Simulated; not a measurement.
# The cost of calculations on LiGeSi2H4F

LiGeSi2H4F has 9 atoms, and is taken here as neutral and with spin multiplicity 1. A run at the r²SCAN-D4/def2-SVP level (111 basis functions) took 6.9 s, on 2 threads of an AMD EPYC (Zen 3).

Neighbour distances include: Ge–Si 2.47 Å, Li–Ge 2.91 Å, Si–Si 2.33 Å, Si–F 1.73 Å. No bond of normal length joins LiGeSi2H3F and H, which come within 1.94 Å. Single points, run with an electronic-structure code. Hardware for each run: 2 threads of an AMD EPYC (Zen 3).

| Method | Basis | Energy (hartree) | Wall time | Notes |
| --- | --- | --- | --- | --- |
| r²SCAN-D4 | def2-SVP (111 functions) | −2765.09182 | 6.9 s | no search from other starts |
| HF | STO-3G (50 functions) | −2730.57492 | 2.2 s |  |

No ratio is drawn from the two times, since the runs differ in settings.

The r²SCAN-D4/def2-SVP run was launched with `dft run input.yaml --threads 2 --pin off --max-ram 4350MiB --events-out events.jsonl --progress --plain --runs-dir runs`.

Times are wall-clock times, each measured once on a host shared with other jobs, which makes it rough. The times of the program are those of a development build of December 2026. Unless noted, its times include a search for a lower state from other starts. Results belong to these settings; their convergence is not shown here.
